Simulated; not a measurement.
# Sn2O4 at 6 levels of theory: results, times and hardware

Sn2O4 has 6 atoms, and is taken here with a charge of +1 and with spin multiplicity 2. A run at the CCSD(T)/def2-SVP level (108 basis functions) took 26 s, on 4 threads of an Intel Xeon Platinum 8581C (Emerald Rapids), building on an earlier run.

Neighbour distances: Sn–O 1.92 to 2.29 Å, O–O 1.35 Å. Single points, computed with an electronic-structure code. Settings: unrestricted; no search from other starts; core potential; started from an earlier run. Each one ran with 4 threads of an Intel Xeon Platinum 8581C (Emerald Rapids).
- PBE-D4 (def2-TZVP, 224 functions; also forces): 2.3 s; energy −729.01821 hartree
- r²SCAN-D4 (def2-TZVP, 224 functions): 3.8 s; energy −729.30839 hartree
- B3LYP-D4 (def2-TZVP, 224 functions): 3.8 s; energy −729.43766 hartree
- PBE0-D4 (def2-TZVP, 224 functions): 6.0 s; energy −728.97694 hartree
- ωB97X-V (def2-TZVP, 224 functions): 8.0 s; energy −729.12667 hartree
- CCSD(T) (def2-SVP, 108 functions; 12 frozen orbitals): 26 s; energy −726.47593 hartree, correlation energy −0.96613 hartree

No ratio to PBE-D4/def2-TZVP is drawn for the higher levels, since the runs differ in settings.

The CCSD(T)/def2-SVP run was launched with `dft run in.yaml --threads 4 --pin off --events-out ev --progress --plain --max-ram 4787MiB`.

Each time is the wall time of a single run on a shared host, where other jobs can slow it. The times of the program are those of a development build of December 2026. The results hold for the settings shown, and need not be converged.
